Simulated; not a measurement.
# Zn18NS17 at 2 levels of theory: results, times and hardware

The system is a supercell of composition Zn18NS17. A run at the r²SCAN level (36 atoms, 3×3×1 k mesh) took 2.9 min, on 4 threads of an Arm Neoverse V2. Every run below took under five minutes.

Starting cell: 36 atoms, edges of 6.603, 6.603 and 18.690 Å, angles of 90°, 90° and 120°, 19.60 Å³ per atom. Relaxation of the atoms, run with an electronic-structure code. Further output: populations and field gradients. Settings: plane waves to 420 eV with PAW; a 3×3×1 k mesh; spin-polarised. PBE took 3.5 min on 4 threads of an Arm Neoverse V2. Result: no gap, net moment 0.27 μB.

Cell: 36 atoms, edges of 6.603, 6.603 and 18.690 Å, angles of 90°, 90° and 120°, 19.60 Å³ per atom. Its atoms' positions may differ from those above. Single point with forces, stress, populations and field gradients, computed with an electronic-structure code. Settings: plane waves to 500 eV with PAW; a 3×3×1 k mesh; spin-polarised. r²SCAN took 2.9 min on 4 threads of an Arm Neoverse V2. Result: no gap, pressure −2.3 GPa, largest force 0.068 eV/Å, net moment 0.33 μB.

The r²SCAN run was launched with `dft run input.yaml --threads 4 --pin off --max-ram 8192MiB --backend cpu --events-out ev --progress --plain --runs-dir out`.

Each time is the wall time of a single run on a host shared with other jobs, which makes it rough. The program was a development build of December 2026, and later builds may differ in speed. With spin, its times can include a search for a lower state. The results hold for the settings shown, and need not be converged.
